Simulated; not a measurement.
How long does CCSD(T) take for SiN3H7O?

SiN3H7O has 12 atoms, and is taken here as neutral and with spin multiplicity 1. A run at the CCSD(T)/def2-TZVPP level (264 basis functions) finished in 93 s, on 8 threads of an Arm Neoverse V2. Every run below took under five minutes.

Neighbour distances: Si–O 1.65 Å, Si–N 1.71 to 1.72 Å, O–H 0.96 Å, N–H 1.00 to 1.01 Å. The geometry need not be a minimum. Single points, run with an electronic-structure code. Each one ran with 8 threads of an Arm Neoverse V2.

Method     Basis                       Energy (hartree)  Correlation energy (hartree)  HOMO–LUMO gap (eV)  Wall time  Notes
BLYP-D4    def2-TZVPP (264 functions)  −533.41726        –                             –                   1.1 s
PBE-D4     def2-TZVPP (264 functions)  −533.04669        –                             –                   0.95 s
B97M-V     def2-TZVPP (264 functions)  −533.35012        –                             –                   3.6 s
r²SCAN-D4  def2-TZVPP (264 functions)  −533.32493        –                             –                   1.9 s
HF         STO-3G (36 functions)       −524.81041        –                             –                   0.10 s
B3LYP-D4   def2-TZVPP (264 functions)  −533.51480        –                             –                   1.3 s
PBE0-D4    def2-TZVPP (264 functions)  −533.08780        –                             7.59                1.4 s
ωB97M-V    def2-TZVPP (264 functions)  −533.37139        –                             –                   4.0 s
B2PLYP     def2-TZVPP (264 functions)  −533.18050        –                             –                   2.6 s      9 frozen orbitals
MP2        def2-QZVPP (508 functions)  −532.62132        −1.08240                      –                   11 s       9 frozen orbitals
RPA@PBE    def2-TZVPP (264 functions)  −533.04705        −1.58453                      –                   3.1 s      9 frozen orbitals
CCSD(T)    def2-TZVPP (264 functions)  −532.58940        −1.07261                      –                   93 s       9 frozen orbitals

On like hardware and at like settings, B2PLYP/def2-TZVPP took about 2.4 times as long as BLYP-D4/def2-TZVPP, RPA@PBE/def2-TZVPP about 2.9 times and CCSD(T)/def2-TZVPP about 88 times. No ratio to BLYP-D4/def2-TZVPP is drawn for MP2/def2-QZVPP, since the runs differ in settings.

The CCSD(T)/def2-TZVPP run was launched with:
    dft run in.yaml --threads 8 --pin off --events-out ev --progress --plain --max-ram 19148MiB

Times are wall-clock times, each measured once on a host shared with other jobs, which makes it rough. The times of the program are those of a development build of December 2026. Unless noted, its times include a search for a lower state from other starts. The results hold for the settings shown, and need not be converged.
